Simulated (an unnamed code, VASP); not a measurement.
# The cost of calculations on Zn15Se16

The system is a supercell of composition Zn15Se16 with a charge of −1 per cell. A run at the r²SCANh level (31 atoms, 1×1×1 k mesh) needed 84 min in VASP, on one NVIDIA H100 GPU and 4 MPI ranks on an AMD EPYC 7R13 (Zen 3).

Cell: 31 atoms, edges of 9.812 Å, angles of 109.5°, 23.46 Å³ per atom. Single points with forces, stress and populations, run with VASP 6.6.1. Settings: a 1×1×1 k mesh; spin-polarised; total moment held.
- PBE (plane waves to 400 eV with PAW (Se, Zn)): 5.8 min with 1 MPI rank on an Intel Xeon; largest force 0.028 eV/Å, net moment 1.00 μB
- r²SCANh (plane waves to 440 eV with PAW (Se, Zn); PRECFOCK = Fast): 84 min on one NVIDIA H100 GPU and 4 MPI ranks on an AMD EPYC 7R13 (Zen 3); largest force 0.217 eV/Å, net moment 1.00 μB

No ratio is drawn from the two times, since the runs differ in hardware and settings. The time of r²SCANh includes a first step with PBE, which took 5.0 min. A busy host probably lengthened the run of r²SCANh.

Starting cell: 31 atoms, edges of 9.812 Å, angles of 109.5°, 23.46 Å³ per atom. Its atoms' positions may differ from those above. Relaxation of the atoms, computed with the unnamed code. Further output: populations and fields on a grid. Settings: plane waves to 500 eV with PAW; a 2×2×2 shifted k mesh; spin-polarised; r²SCAN. Result: no gap, net moment 1.00 μB.

Each step of the r²SCANh run was launched with `mpirun -np 4 vasp_gam > vasp.out`.

Times are wall-clock times, each measured once on a shared host, where other jobs can slow it. Other jobs may have used the GPU too. The unnamed code was a development build of December 2026. The 1×1×1 mesh is coarse, and a denser one would cost more. Some runs may not have reached the lowest state. Results belong to these settings; their convergence is not shown here.
